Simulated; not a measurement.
# How long does r²SCAN take for Sr2MgH6?

The system is a crystal of composition Sr2MgH6. A relaxation of cell and atoms at the r²SCAN+rVV10 level (9 atoms, 8×8×8 k mesh) finished in 22 s, on 4 threads of an Intel Xeon 6975P-C (Granite Rapids). Every run below took under a minute.

Starting cell: 9 atoms, space group I4/mmm, edges of 7.730 Å, angles of 150.9°, 150.9° and 41.6°, 12.08 Å³ per atom. Relaxation of cell and atoms, computed with an electronic-structure code. Settings: plane waves to 500 eV with PAW; an 8×8×8 k mesh; no spin polarisation. r²SCAN+rVV10 took 22 s on 4 threads of an Intel Xeon 6975P-C (Granite Rapids). Result: relaxed volume 12.39 Å³/atom, gap 2.85 eV.

Starting cell: 9 atoms, space group I4/mmm, edges of 7.913 Å, angles of 152°, 152° and 40°, 12.08 Å³ per atom. Relaxation of cell and atoms, run with an electronic-structure code. Settings: plane waves to 420 eV with PAW; an 8×8×8 k mesh; no spin polarisation. PBEsol took 5.8 s on 4 threads of an Intel Xeon 6975P-C (Granite Rapids). Result: relaxed volume 12.08 Å³/atom, gap 1.97 eV.

The r²SCAN+rVV10 run was launched with `dft run input.yaml --threads 4 --pin off --max-ram 4608MiB --backend cpu --events-out ev --progress --plain --runs-dir out`.

Each time is the wall time of a single run on a host shared with other jobs, which makes it rough. The times of the program are those of a development build of December 2026. Gaps are read on the k mesh, which can miss the band edges. The results hold for the settings shown, and need not be converged.
